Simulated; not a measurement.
How long does HSE06 take for GaF3?

The system is a crystal of composition GaF3. A run at the HSE06 level (4 atoms, 6×6×6 k mesh) finished in 2.4 min, on 1 thread of an Intel Xeon at 2.5 GHz (Skylake/Cascade Lake).

Cell: 4 atoms, space group Pm-3m, edges of 3.821 Å, angles of 90°, 13.95 Å³ per atom. Single points, run with an electronic-structure code. Settings: no spin polarisation.

Method  Basis        k mesh  Gap (eV)  Pressure (GPa)  Wall time  Hardware                                                Notes
PBE     PAW, 420 eV  4×4×4   4.03      0.0             0.35 s     1 thread, AMD EPYC 9R45 (Zen 5)                         also forces and stress
r²SCAN  PAW, 500 eV  6×6×6   5.02      –               14 s       1 thread, Intel Xeon at 2.5 GHz (Skylake/Cascade Lake)  started from an earlier run; also bands on a path
HSE06   PAW, 420 eV  6×6×6   6.53      −4.4            2.4 min    1 thread, Intel Xeon at 2.5 GHz (Skylake/Cascade Lake)  also forces, stress, DOS, populations and fields on a grid

No ratio to PBE is drawn for r²SCAN or HSE06, since the runs differ in hardware and settings.

The HSE06 run was launched with:
    dft run input.yaml --threads 1 --pin off --max-ram 2560MiB --backend cpu --events-out ev --progress --plain --runs-dir out

Each time is the wall time of a single run on a host shared with other jobs, which makes it rough. The program was a development build of December 2026, and later builds may differ in speed. Gaps are read on the k mesh, which can miss the band edges. The results hold for the settings shown, and need not be converged.
